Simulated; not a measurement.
What PBE and B3LYP cost for SnSiH8O

SnSiH8O has 11 atoms, and is taken here as neutral and with spin multiplicity 1. A geometry optimisation at the B3LYP-D4/def2-SVP level (98 basis functions) took 2.7 min, on 2 threads of an Intel Xeon at 2.5 GHz (Skylake/Cascade Lake). Every run below took under five minutes.

Neighbour distances at the start include: Sn–O 1.98 Å, Si–O 1.65 Å, Sn–H 1.71 to 1.72 Å, Si–H 1.49 to 1.50 Å. No bond of normal length joins SnSiH6O and H2, which come within 2.21 Å. Geometry optimisation, run with an electronic-structure code. Settings: def2-SVP (98 functions); core potential. B3LYP-D4 took 2.7 min on 2 threads of an Intel Xeon at 2.5 GHz (Skylake/Cascade Lake). Result: energy −583.76332 hartree, dipole 2.28 D.

Neighbour distances at the start include: Sn–O 1.98 Å, Si–O 1.67 Å, Sn–H 1.72 to 1.73 Å, Si–H 1.50 to 1.51 Å. No bond of normal length joins SnSiH6O and H2, which come within 2.21 Å. Geometry optimisation, computed with an electronic-structure code. Settings: def2-SVP (98 functions); core potential. PBE took 46 s on 2 threads of an Intel Xeon Platinum 8375C (Ice Lake). Result: energy −583.38674 hartree, dipole 2.29 D.

The B3LYP-D4 run was launched with:
    dft run input.yaml --threads 2 --pin off --max-ram 3072MiB --backend cpu --events-out ev --progress --plain --runs-dir out

Each time is the wall time of a single run on a shared host, where other jobs can slow it. The program was a development build of December 2026, and later builds may differ in speed. Unless noted, its times include a search for a lower state from other starts. The results hold for the settings shown, and need not be converged.
